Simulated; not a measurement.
GeSiH5F3 at 2 levels of theory: results, times and hardware

GeSiH5F3 has 10 atoms, and is taken here as neutral and with spin multiplicity 1. A geometry optimisation at the B3LYP/def2-SVP level (117 basis functions) needed 14 s, on 4 threads of an AMD EPYC 9R45 (Zen 5).

Neighbour distances at the start: Ge–F 1.72 to 1.73 Å, Ge–H 1.54 Å, Si–H 1.47 to 1.50 Å. No bond of normal length joins GeHF3 and SiH4, which come within 1.87 Å. Geometry optimisation, computed with an electronic-structure code. Settings: def2-SVP (117 functions). B3LYP took 14 s on 4 threads of an AMD EPYC 9R45 (Zen 5). Result: energy −2668.59270 hartree, dipole 2.25 D.

Neighbour distances at the start: Ge–F 1.73 to 1.74 Å, Ge–H 1.52 Å, Si–H 1.45 to 1.51 Å. No bond of normal length joins GeHF3 and SiH4, which come within 1.93 Å. Geometry optimisation, computed with an electronic-structure code. Settings: def2-SVP (117 functions). PBE-D4 took 28 s on 2 threads of an Intel Xeon 6975P-C (Granite Rapids). Result: energy −2667.76696 hartree, dipole 2.13 D.

The B3LYP run was launched with:
    dft run input.yaml --threads 4 --pin off --max-ram 5120MiB --backend cpu --events-out ev --progress --plain --runs-dir out

Each time is the wall time of a single run on a host shared with other jobs, which makes it rough. The times of the program are those of a development build of December 2026. Unless noted, its times include a search for a lower state from other starts. Results belong to these settings; their convergence is not shown here.
